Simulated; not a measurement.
# What PBE and r²SCAN cost for Ag2Bi2SeS3

The system is a crystal of composition Ag2Bi2SeS3. A run at the r²SCAN level (8 atoms, 6×6×6 k mesh) took 61 s, on 2 threads of an Arm Neoverse V2. Every run below took under five minutes.

Cell: 8 atoms, space group Imm2, edges of 7.044 Å, angles of 133.2°, 132.1° and 69.1°, 23.17 Å³ per atom. Single points with forces, stress and bands on a path, run with an electronic-structure code. Settings: a 6×6×6 k mesh; no spin polarisation. Each one ran with 2 threads of an Arm Neoverse V2.
- PBE (plane waves to 420 eV with PAW): 26 s; gap 0.35 eV, pressure 1.2 GPa, largest force 0.075 eV/Å
- r²SCAN (plane waves to 500 eV with PAW): 61 s; gap 0.49 eV, pressure 0.0 GPa, largest force 0.002 eV/Å

No cost ratio is given, since the runs differ in settings.

The r²SCAN run was launched with `dft run input.yaml --threads 2 --pin off --max-ram 3686MiB --backend cpu --events-out ev --progress --plain --runs-dir out`.

Times are wall-clock times, each measured once on a shared host, where other jobs can slow it. The times of the program are those of a development build of December 2026. Gaps are read on the k mesh, which can miss the band edges. Results belong to these settings; their convergence is not shown here.
